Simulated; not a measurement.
# Timings for In3Al13N16: r²SCAN and HSE06

The system is a periodic cell of composition In3Al13N16. A run at the HSE06 level (192 atoms, 1×1×1 k mesh) finished in 90 s, on one NVIDIA GB200 GPU and 8 threads of an Arm Neoverse V2. Every run below took under five minutes.

Cell: 192 atoms, space group P1, edges of 12.753, 16.563 and 10.258 Å, angles of 90°, 11.28 Å³ per atom. Single points with forces, populations and analysis of states, run with an electronic-structure code. Settings: a 1×1×1 k mesh; no spin polarisation. Hardware for each run: one NVIDIA GB200 GPU and 8 threads of an Arm Neoverse V2.

| Method | Basis | Gap (eV) | Largest force (eV/Å) | Wall time |
| --- | --- | --- | --- | --- |
| r²SCAN | PAW, 500 eV | 3.26 | 0.163 | 7.7 s |
| HSE06 | PAW, 420 eV | 4.03 | 0.149 | 90 s |

No ratio is drawn from the two times, since the runs differ in settings.

The HSE06 run was launched with `dft run in.yaml --threads 8 --pin off --max-ram 118750MiB --runs-dir r --events-out ev --progress --plain --backend cuda --devices 0, --max-vram 170GiB`.

Each time is the wall time of a single run on a host shared with other jobs, which makes it rough. Other jobs may have used the GPU too. The program was a development build of December 2026, and later builds may differ in speed. Gaps are read on the k mesh, which can miss the band edges. Results belong to these settings; their convergence is not shown here.
